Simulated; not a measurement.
# Timings for CH4BrGaSi: r²SCAN, CCSD(T) and more

CH4BrGaSi (SMILES [Ga][CH2][SiH2]Br) has 8 atoms, and is taken here as neutral and with spin multiplicity 1. A run at the CCSD(T)/def2-SVP level (116 basis functions) needed 19 s, on 2 threads of an AMD EPYC 7R43 (Zen 3).

Neighbour distances include: Si–Br 2.34 Å, Ga–C 2.17 Å, Si–C 1.85 Å, Si–H 1.50 Å. Single points, computed with an electronic-structure code. Each one ran with 2 threads of an AMD EPYC 7R43 (Zen 3).

| Method | Basis | Energy (hartree) | Correlation energy (hartree) | HOMO–LUMO gap (eV) | Dipole (D) | Wall time | Notes |
| --- | --- | --- | --- | --- | --- | --- | --- |
| PBE0 | def2-TZVPD (227 functions) | −4828.35871 | – | 4.44 | 2.14 | 16 s | also forces |
| MP2 | def2-TZVPP (225 functions) | −4825.64114 | −0.77521 | – | – | 9.9 s | 24 frozen orbitals |
| CCSD(T) | def2-SVP (116 functions) | −4824.86541 | −0.71115 | – | – | 19 s | 24 frozen orbitals |

No ratio to PBE0/def2-TZVPD is drawn for MP2/def2-TZVPP or CCSD(T)/def2-SVP, since the runs differ in settings.

Another geometry was used too. Neighbour distances include: Si–Br 2.25 Å, Ga–C 2.18 Å, Si–C 1.87 Å, Si–H 1.47 Å. Single point, computed with an electronic-structure code. Settings: def2-SVP (116 functions); no search from other starts. r²SCAN-D4 took 4.2 s on 2 threads of an AMD EPYC 7R43 (Zen 3). Result: energy −4828.30220 hartree, HOMO–LUMO gap 3.05 eV.

The CCSD(T)/def2-SVP run was launched with `dft run input.yaml --threads 2 --pin off --max-ram 4350MiB --events-out events.jsonl --progress --plain --runs-dir runs`.

Each time is the wall time of a single run on a shared host, where other jobs can slow it. The times of the program are those of a development build of December 2026. Unless noted, its times include a search for a lower state from other starts. Results belong to these settings; their convergence is not shown here.
